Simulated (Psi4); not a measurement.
How long does HSE06 take for C3H2Cl?

C3H2Cl has 6 atoms, and is taken here with a charge of +2 and with spin multiplicity 2. A run at the HSE06/def2-SVPD level (103 basis functions) finished in 34 s in Psi4, on 1 thread of an Intel Xeon 6975P-C (Granite Rapids). Every run below took under a minute.

Neighbour distances: C–Cl 1.60 Å, C–C 1.36 to 1.40 Å, C–H 1.07 Å. Single points, computed with Psi4 1.11. Settings: unrestricted. Each run used 1 thread of an Intel Xeon 6975P-C (Granite Rapids).

Method  Basis                      Energy (hartree)  Wall time  Notes
HF      3-21G (44 functions)       −570.38027        1.2 s      also forces
B3LYP   6-31G* (68 functions)      −574.67833        13 s       Cartesian functions; also forces
HSE06   def2-SVPD (103 functions)  −574.19774        34 s
TPSSh   def2-SVPD (103 functions)  −574.49273        44 s

No ratio to HF/3-21G is drawn for B3LYP/6-31G*, HSE06/def2-SVPD or TPSSh/def2-SVPD, since the runs differ in settings.

The HSE06/def2-SVPD run was launched with:
    psi4 input.inp input.out -n 1

Each time is the wall time of a single run on a shared host, where other jobs can slow it. Results belong to these settings; their convergence is not shown here.
